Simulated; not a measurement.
# The cost of calculations on GeH2F4

GeH2F4 has 7 atoms, and is taken here as neutral and with spin multiplicity 1. A run at the CCSD(T)/def2-TZVPP level (200 basis functions) took 2.7 min, on 4 threads of an Intel Xeon at 2.5 GHz. Every run below took under five minutes.

Neighbour distances: Ge–F 1.69 Å, H–H 0.75 Å. No bond of normal length joins GeF4 and H2, which come within 3.01 Å. The geometry need not be a minimum. Single points, run with an electronic-structure code. Each run used 4 threads of an Intel Xeon at 2.5 GHz.

| Method | Basis | Energy (hartree) | Correlation energy (hartree) | HOMO–LUMO gap (eV) | Wall time | Notes |
| --- | --- | --- | --- | --- | --- | --- |
| BLYP-D4 | def2-TZVPP (200 functions) | −2477.92197 | – | – | 2.2 s |  |
| PBE-D4 | def2-TZVPP (200 functions) | −2477.19327 | – | – | 2.2 s |  |
| B97M-V | def2-TZVPP (200 functions) | −2477.35503 | – | – | 8.0 s |  |
| r²SCAN-D4 | def2-TZVPP (200 functions) | −2477.72003 | – | – | 3.7 s |  |
| HF | STO-3G (40 functions) | −2445.07195 | – | – | 0.36 s |  |
| B3LYP-D4 | def2-TZVPP (200 functions) | −2477.93940 | – | – | 3.5 s |  |
| PBE0-D4 | def2-TZVPP (200 functions) | −2477.24312 | – | 10.25 | 3.4 s |  |
| ωB97M-V | def2-TZVPP (200 functions) | −2477.67373 | – | – | 9.0 s |  |
| B2PLYP | def2-TZVPP (200 functions) | −2477.31742 | – | – | 6.5 s | 13 frozen orbitals |
| MP2 | def2-QZVPP (377 functions) | −2476.29614 | −1.63029 | – | 23 s | 13 frozen orbitals |
| RPA@PBE | def2-TZVPP (200 functions) | −2476.40791 | −1.89427 | – | 5.5 s | 13 frozen orbitals |
| CCSD(T) | def2-TZVPP (200 functions) | −2475.90853 | −1.30577 | – | 2.7 min | 13 frozen orbitals |

With matching settings and hardware, B2PLYP/def2-TZVPP took about 3.0 times as long as PBE-D4/def2-TZVPP, RPA@PBE/def2-TZVPP about 2.5 times and CCSD(T)/def2-TZVPP about 72 times. No ratio to PBE-D4/def2-TZVPP is drawn for MP2/def2-QZVPP, since the runs differ in settings.

The CCSD(T)/def2-TZVPP run was launched with `dft run in.yaml --threads 4 --pin off --events-out ev --progress --plain --max-ram 9574MiB`.

Each time is the wall time of a single run on a shared host, where other jobs can slow it. The program was a development build of December 2026, and later builds may differ in speed. Unless noted, its times include a search for a lower state from other starts. The results hold for the settings shown, and need not be converged.
